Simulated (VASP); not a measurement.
# LiMg2Ga: results and run times by method

The system is a slab of composition LiMg2Ga. A run at the r²SCAN level (4 atoms, 5×5×1 shifted k mesh) needed 8.6 min in VASP, with 1 MPI rank on an Intel Xeon. Every run below took under ten minutes.

Cell: 4 atoms, edges of 4.647, 4.616 and 15.776 Å, angles of 90°, 90° and 61.2°. Single point with forces and stress, computed with VASP 6.6.1. Settings: plane waves to 520 eV with PAW (Ga_d, Li_sv, Mg); a 4×4×1 k mesh; no spin polarisation. PBE took 88 s with 1 MPI rank on an Intel Xeon 6975P-C (Granite Rapids). Result: no gap, largest force 1.176 eV/Å.

The forces show that the atoms are well away from equilibrium.

Another structure of this composition: 4 atoms, edges of 4.557, 4.710 and 16.735 Å, angles of 90°, 90° and 60.6°. Single point with forces and stress, computed with VASP 6.6.1. Settings: plane waves to 720 eV with PAW (Ga_d, Li_sv, Mg); a 5×5×1 shifted k mesh; no spin polarisation. r²SCAN took 8.6 min with 1 MPI rank on an Intel Xeon. Result: no gap, largest force 1.199 eV/Å.

The forces show that the atoms are well away from equilibrium. The time of r²SCAN includes a first step with PBE, which took 2.3 min.

Each step of the r²SCAN run was launched with `mpirun -np 1 vasp_std > vasp.out`.

Times are wall-clock times, each measured once on a host shared with other jobs, which makes it rough. The results hold for the settings shown, and need not be converged.
